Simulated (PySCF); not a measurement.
# Timings for C4H3BF2O: BLYP, PBE0 and more

C4H3BF2O (SMILES FB(F)C=C1C=CO1) has 11 atoms, and is taken here as neutral and with spin multiplicity 1. An NMR calculation at the PBE0/pcSseg-1 level (151 basis functions) finished in 13 s in PySCF, on 1 thread of an Arm Neoverse V2.

Neighbour distances include: B–F 1.32 to 1.33 Å, C–O 1.39 to 1.40 Å, C–C 1.34 to 1.47 Å, B–C 1.54 Å. NMR calculations, computed with PySCF 2.14.0 (with in-house routines). Settings: pcSseg-1 (151 functions); density fitting. Each run used 1 thread of an Arm Neoverse V2.
- BLYP: 18 s; mean C shielding 35.4 ppm, mean H shielding 25.47 ppm, HOMO–LUMO gap 3.18 eV
- KT2: 17 s; mean C shielding 51.2 ppm, mean H shielding 25.29 ppm, HOMO–LUMO gap 3.28 eV
- PBE0: 13 s; mean C shielding 43.4 ppm, mean H shielding 25.21 ppm, HOMO–LUMO gap 5.35 eV
- WP04: 14 s; mean C shielding 30.8 ppm, mean H shielding 25.68 ppm, HOMO–LUMO gap 4.35 eV
- ωB97X-D: 18 s; mean C shielding 42.9 ppm, mean H shielding 25.34 ppm, HOMO–LUMO gap 8.98 eV

On like hardware and at like settings, PBE0 took about 0.72 times as long as BLYP. A ratio under one can come from fewer iterations or a quieter host.

Times are wall-clock times, each measured once on a shared host, where other jobs can slow it. Results belong to these settings; their convergence is not shown here.
